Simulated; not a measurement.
# Timings for CuCd6Te6Cl2: PBE, PBE0 and more

CuCd6Te6Cl2 has 15 atoms, and is taken here with a charge of +1 and with spin multiplicity 3, which need not be its ground state. A run at the PBE0-D4/def2-TZVP level (659 basis functions) needed 30 s, on one NVIDIA H100 GPU and 2 threads of an AMD EPYC 7R13 (Zen 3).

Neighbour distances include: Cd–Te 2.68 to 3.28 Å, Cd–Cd 3.17 to 3.56 Å, Cu–Te 2.62 to 2.63 Å, Cu–Cd 2.78 to 2.95 Å. Single points, computed with an electronic-structure code. Settings: def2-TZVP (659 functions); unrestricted; no search from other starts; density fitting; core potential. Each one ran with one NVIDIA H100 GPU and 2 threads of an AMD EPYC 7R13 (Zen 3).

| Method | Energy (hartree) | Wall time | Notes |
| --- | --- | --- | --- |
| PBE-D4 | −5175.58050 | 10 s | started from an earlier run |
| PBE0-D4 | −5175.68486 | 30 s |  |
| r²SCAN0-D4 | −5176.63466 | 28 s | started from an earlier run |

No ratio to PBE-D4 is drawn for PBE0-D4 or r²SCAN0-D4, because of different settings or a start from an earlier run.

The PBE0-D4 run was launched with `dft run in.yaml --threads 2 --pin off --events-out ev --progress --plain --max-ram 32768MiB --backend cuda --devices 0, --max-vram 18GiB`.

Each time is the wall time of a single run on a host shared with other jobs, which makes it rough. Other jobs may have used the GPU too. The times of the program are those of a development build of December 2026. Results belong to these settings; their convergence is not shown here.
